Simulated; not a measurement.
# What PBEsol and HSE06 cost for LiBe63C31

The system is a supercell of composition LiBe63C31. A run at the HSE06 level (95 atoms, 1×1×1 shifted k mesh) took 2.0 min, on 8 threads of an Intel Xeon 6975P-C (Granite Rapids). Every run below took under five minutes.

Cell: 95 atoms, edges of 8.621 Å, angles of 90°, 6.75 Å³ per atom. Single point with forces, populations and analysis of states, computed with an electronic-structure code. Settings: plane waves to 420 eV with PAW; a 1×1×1 shifted k mesh; spin-polarised; symmetry off. HSE06 took 2.0 min on 8 threads of an Intel Xeon 6975P-C (Granite Rapids). Result: largest force 0.093 eV/Å.

At one k point in this cell, the results of HSE06 may be off.

Starting cell: 95 atoms, edges of 8.621 Å, angles of 90°, 6.75 Å³ per atom. Its atoms' positions may differ from those above. Relaxation of the atoms, run with an electronic-structure code. Further output: populations. Settings: plane waves to 420 eV with PAW; a 1×1×1 shifted k mesh; spin-polarised; symmetry off. PBEsol took 27 s on 8 threads of an Intel Xeon 6975P-C (Granite Rapids). Result: gap 0.41 eV, net moment 1.00 μB.

The HSE06 run was launched with `dft run in.yaml --threads 8 --pin off --max-ram 13300MiB --runs-dir r --events-out ev --progress --plain`.

Times are wall-clock times, each measured once on a shared host, where other jobs can slow it. The times of the program are those of a development build of December 2026. With spin, its times can include a search for a lower state. Gaps lie between the cell's highest filled and lowest empty level on the k mesh. The 1×1×1 mesh is coarse, and a denser one would cost more. The results hold for the settings shown, and need not be converged.
